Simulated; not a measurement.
How long does CCSD(T) take for MgBH2?

MgBH2 has 4 atoms, and is taken here with a charge of +1 and with spin multiplicity 5, which need not be its ground state. A run at the CCSD(T)/def2-QZVPP level (180 basis functions) finished in 12 s, on 4 threads of an Arm Neoverse V2. Every run below took under a minute.

Neighbour distances: Mg–B 2.23 Å, Mg–H 1.95 Å, B–H 1.18 to 1.23 Å. Single points, run with an electronic-structure code. Settings: def2-QZVPP (180 functions); unrestricted.

Method   Energy (hartree)  Correlation energy (hartree)  Wall time  Hardware                    Notes
BLYP     −225.52835        –                             4.5 s      1 thread, Arm Neoverse V2
PBE      −225.37125        –                             4.0 s      1 thread, Arm Neoverse V2
B97M-V   −225.50022        –                             15 s       1 thread, Arm Neoverse V2
r²SCAN   −225.50562        –                             8.0 s      1 thread, Arm Neoverse V2
HF       −224.94236        –                             2.6 s      1 thread, Arm Neoverse V2
B3LYP    −225.56041        –                             5.5 s      1 thread, Arm Neoverse V2
PBE0     −225.39699        –                             5.0 s      1 thread, Arm Neoverse V2
ωB97M-V  −225.49102        –                             16 s       1 thread, Arm Neoverse V2
B2PLYP   −225.38993        –                             8.5 s      1 thread, Arm Neoverse V2   6 frozen orbitals
CCSD(T)  −225.04073        −0.09836                      12 s       4 threads, Arm Neoverse V2  6 frozen orbitals

No ratio to PBE is drawn for the higher levels, because of different hardware or searches for a lower state. The T1 diagnostic reaches 0.062, so coupled cluster is less dependable here than usual.

The CCSD(T) run was launched with:
    dft run in.yaml --threads 4 --pin off --events-out ev --progress --plain --max-ram 9574MiB

Each time is the wall time of a single run on a shared host, where other jobs can slow it. The times of the program are those of a development build of December 2026. Unless noted, its times include a search for a lower state from other starts. Results belong to these settings; their convergence is not shown here.
